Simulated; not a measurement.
# C3H8LiSn at 3 levels of theory: results, times and hardware

C3H8LiSn has 13 atoms, and is taken here with a charge of +1 and with spin multiplicity 1. A run at the CCSD(T)/def2-SVP level (117 basis functions) finished in 38 s, on 2 threads of an Arm Neoverse N1. Every run below took under a minute.

Neighbour distances include: Sn–C 2.26 Å, Li–Sn 3.21 Å, C–C 1.53 to 1.54 Å, Li–C 2.26 Å. Single points, run with an electronic-structure code. Settings: core potential. Each one ran with 2 threads of an Arm Neoverse N1.

| Method | Basis | Energy (hartree) | Correlation energy (hartree) | HOMO–LUMO gap (eV) | Wall time | Notes |
| --- | --- | --- | --- | --- | --- | --- |
| PBE0 | def2-TZVPD (256 functions) | −340.61747 | – | 3.89 | 21 s | also forces |
| MP2 | def2-TZVPP (274 functions) | −339.78705 | −0.87917 | – | 17 s | 7 frozen orbitals |
| CCSD(T) | def2-SVP (117 functions) | −339.38540 | −0.61734 | – | 38 s | 7 frozen orbitals |

No ratio to PBE0/def2-TZVPD is drawn for MP2/def2-TZVPP or CCSD(T)/def2-SVP, since the runs differ in settings.

The CCSD(T)/def2-SVP run was launched with `dft run input.yaml --threads 2 --pin off --max-ram 4350MiB --events-out events.jsonl --progress --plain --runs-dir runs`.

Each time is the wall time of a single run on a shared host, where other jobs can slow it. The times of the program are those of a development build of December 2026. Unless noted, its times include a search for a lower state from other starts. Results belong to these settings; their convergence is not shown here.
